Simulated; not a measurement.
# Timings for Si2H2SO: r²SCAN and PBE0

Si2H2SO has 6 atoms, and is taken here as neutral and with spin multiplicity 3, which need not be its ground state. A run at the PBE0/def2-TZVPD level (190 basis functions) took 9.9 s, on 2 threads of an Intel Xeon Platinum 8488C (Sapphire Rapids).

Neighbour distances: Si–S 2.18 to 2.26 Å, Si–Si 2.67 Å, Si–O 1.71 to 1.73 Å, Si–H 1.50 Å. Single point, computed with an electronic-structure code. Settings: def2-TZVPD (190 functions); unrestricted. PBE0 took 9.9 s on 2 threads of an Intel Xeon Platinum 8488C (Sapphire Rapids). Result: energy −1053.21777 hartree.

Another geometry was used too. Neighbour distances: Si–S 2.16 to 2.23 Å, Si–Si 2.68 Å, Si–O 1.65 to 1.66 Å, Si–H 1.45 Å. Single point, computed with an electronic-structure code. Settings: def2-SVP (78 functions); unrestricted; no search from other starts. r²SCAN-D4 took 2.5 s on 2 threads of an Intel Xeon Platinum 8488C (Sapphire Rapids). Result: energy −1053.11814 hartree.

The PBE0/def2-TZVPD run was launched with `dft run input.yaml --threads 2 --pin off --max-ram 4350MiB --events-out events.jsonl --progress --plain --runs-dir runs`.

Each time is the wall time of a single run on a shared host, where other jobs can slow it. The times of the program are those of a development build of December 2026. Unless noted, its times include a search for a lower state from other starts. Results belong to these settings; their convergence is not shown here.
